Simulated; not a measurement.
# C3H8AlN: results and run times by method

C3H8AlN has 13 atoms, and is taken here as neutral and with spin multiplicity 1. A run at the r²SCAN-D4/def2-SVP level (114 basis functions) needed 2.3 s, on 2 threads of an Intel Xeon at 2.7 GHz. Every run below took under ten seconds.

Neighbour distances include: Al–N 2.07 Å, Al–C 2.01 to 2.43 Å, C–C 1.20 to 1.45 Å, Al–H 1.56 Å. Single points, run with an electronic-structure code. Hardware for each run: 2 threads of an Intel Xeon at 2.7 GHz.

| Method | Basis | Energy (hartree) | Wall time | Notes |
| --- | --- | --- | --- | --- |
| r²SCAN-D4 | def2-SVP (114 functions) | −415.92075 | 2.3 s | no search from other starts |
| HF | STO-3G (37 functions) | −409.55008 | 0.27 s |  |

No ratio is drawn from the two times, since the runs differ in settings.

The r²SCAN-D4/def2-SVP run was launched with `dft run input.yaml --threads 2 --pin off --max-ram 4350MiB --events-out events.jsonl --progress --plain --runs-dir runs`.

Times are wall-clock times, each measured once on a host shared with other jobs, which makes it rough. The program was a development build of December 2026, and later builds may differ in speed. Unless noted, its times include a search for a lower state from other starts. Results belong to these settings; their convergence is not shown here.
